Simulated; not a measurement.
# ScAs at 3 levels of theory: results, times and hardware

The system is a crystal of composition ScAs. A run at the HSE06 level (4 atoms, 6×6×2 k mesh) finished in 46 s, on 4 threads of an Arm Neoverse N1.

Cell: 4 atoms, space group P6_3/mmc, edges of 4.638, 4.638 and 5.397 Å, angles of 90°, 90° and 120°, 25.13 Å³ per atom. Single points, run with an electronic-structure code. Settings: no spin polarisation. Each one ran with 4 threads of an Arm Neoverse N1.
- PBE (plane waves to 420 eV with PAW; 6×6×4 mesh; also bands on a path and Wannier functions): 9.7 s; no gap
- r²SCAN (plane waves to 500 eV with PAW; 6×6×4 mesh; also bands on a path and Wannier functions): 24 s; no gap
- HSE06 (plane waves to 420 eV with PAW; 6×6×2 mesh; also forces and stress): 46 s; no gap, pressure 0.4 GPa

No ratio to PBE is drawn for r²SCAN or HSE06, since the runs differ in settings.

Starting cell: 4 atoms, space group P6_3/mmc, edges of 3.858, 3.858 and 6.604 Å, angles of 90°, 90° and 120°, 21.28 Å³ per atom. Relaxation of cell and atoms, computed with an electronic-structure code. Settings: plane waves to 500 eV with PAW; a 12×12×4 k mesh; no spin polarisation. r²SCAN took 64 s on 2 threads of an Arm Neoverse V1. Result: relaxed volume 21.13 Å³/atom, no gap.

The HSE06 run was launched with `dft run input.yaml --threads 4 --pin off --max-ram 3686MiB --backend cpu --events-out ev --progress --plain --runs-dir out`.

Each time is the wall time of a single run on a shared host, where other jobs can slow it. The times of the program are those of a development build of December 2026. The 6×6×2 mesh is coarse, and a denser one would cost more. The results hold for the settings shown, and need not be converged.
